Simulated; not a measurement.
# Timings for Ca32AsF63: PBEsol and HSE06

The system is a supercell of composition Ca32AsF63. A run at the HSE06 level (96 atoms, 1×1×1 shifted k mesh) finished in 2.3 min, on one NVIDIA H100 GPU and 4 threads of an AMD EPYC 7R13 (Zen 3).

Cell: 96 atoms, edges of 10.843 Å, angles of 90°, 13.28 Å³ per atom. Single point with forces, populations and analysis of states, computed with an electronic-structure code. Settings: plane waves to 420 eV with PAW; a 1×1×1 shifted k mesh; spin-polarised; symmetry off. HSE06 took 2.3 min on one NVIDIA H100 GPU and 4 threads of an AMD EPYC 7R13 (Zen 3). Result: gap 1.82 eV, largest force 0.055 eV/Å, net moment 2.00 μB.

Starting cell: 96 atoms, edges of 10.843 Å, angles of 90°, 13.28 Å³ per atom. Its atoms' positions may differ from those above. Relaxation of the atoms, computed with an electronic-structure code. Further output: populations. Settings: plane waves to 420 eV with PAW; a 1×1×1 shifted k mesh; no spin polarisation; symmetry off. PBEsol took 18 s on one NVIDIA GB200 GPU and 8 threads of an Arm Neoverse V2. Result: gap 0.98 eV.

The HSE06 run was launched with `dft run in.yaml --threads 4 --pin off --max-ram 42750MiB --runs-dir r --events-out ev --progress --plain --backend cuda --devices 0, --max-vram 37GiB`.

Each time is the wall time of a single run on a shared host, where other jobs can slow it. Other jobs may have used the GPU too. The program was a development build of December 2026, and later builds may differ in speed. With spin, its times can include a search for a lower state. Gaps lie between the cell's highest filled and lowest empty level on the k mesh. The results hold for the settings shown, and need not be converged.
